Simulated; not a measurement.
# What HF and r²SCAN cost for SnH3SeOF

SnH3SeOF has 7 atoms, and is taken here as neutral and with spin multiplicity 1. A run at the r²SCAN-D4/def2-SVP level (101 basis functions) needed 5.4 s, on 1 thread of an Intel Xeon at 2.5 GHz (Skylake/Cascade Lake).

Neighbour distances include: Sn–Se 3.21 Å, Sn–F 2.10 Å, Sn–O 2.03 Å, Se–H 1.43 Å. Single points, computed with an electronic-structure code. Hardware for each run: 1 thread of an Intel Xeon at 2.5 GHz (Skylake/Cascade Lake).

| Method | Basis | Energy (hartree) | HOMO–LUMO gap (eV) | Wall time | Notes |
| --- | --- | --- | --- | --- | --- |
| r²SCAN-D4 | def2-SVP (101 functions) | −2792.34234 | 4.33 | 5.4 s | no search from other starts; core potential |
| HF | STO-3G (58 functions) | −8510.41109 | – | 2.8 s |  |

No ratio is drawn from the two times, since the runs differ in settings.

The r²SCAN-D4/def2-SVP run was launched with `dft run input.yaml --threads 1 --pin off --max-ram 2610MiB --events-out events.jsonl --progress --plain --runs-dir runs`.

Each time is the wall time of a single run on a host shared with other jobs, which makes it rough. The program was a development build of December 2026, and later builds may differ in speed. Unless noted, its times include a search for a lower state from other starts. The results hold for the settings shown, and need not be converged.
